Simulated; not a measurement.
# The cost of calculations on CH7BN2O

CH7BN2O (SMILES COB(N)N) has 12 atoms, and is taken here as neutral and with spin multiplicity 3, which need not be its ground state. A run at the HSE06-D3(BJ)/def2-TZVPD level (251 basis functions) took 25 s, on 4 threads of an Arm Neoverse V2. Every run below took under a minute.

Neighbour distances include: C–O 1.40 Å, B–O 1.38 Å, B–N 1.42 Å, N–H 1.00 Å. Single point, computed with an electronic-structure code. Settings: def2-TZVPD (251 functions); unrestricted. HSE06-D3(BJ) took 25 s on 4 threads of an Arm Neoverse V2. Result: energy −251.62346 hartree.

Another geometry was used too. Neighbour distances include: C–O 1.40 Å, B–O 1.38 Å, B–N 1.41 to 1.42 Å, N–H 1.00 Å. Single point, computed with an electronic-structure code. Settings: def2-SVP (105 functions); unrestricted; no search from other starts. r²SCAN-D4 took 6.9 s on 2 threads of an Arm Neoverse V2. Result: energy −251.45666 hartree.

The HSE06-D3(BJ)/def2-TZVPD run was launched with `dft run in.yaml --threads 4 --pin off --events-out ev --progress --plain --max-ram 10444MiB`.

Times are wall-clock times, each measured once on a host shared with other jobs, which makes it rough. The times of the program are those of a development build of December 2026. Unless noted, its times include a search for a lower state from other starts. Results belong to these settings; their convergence is not shown here.
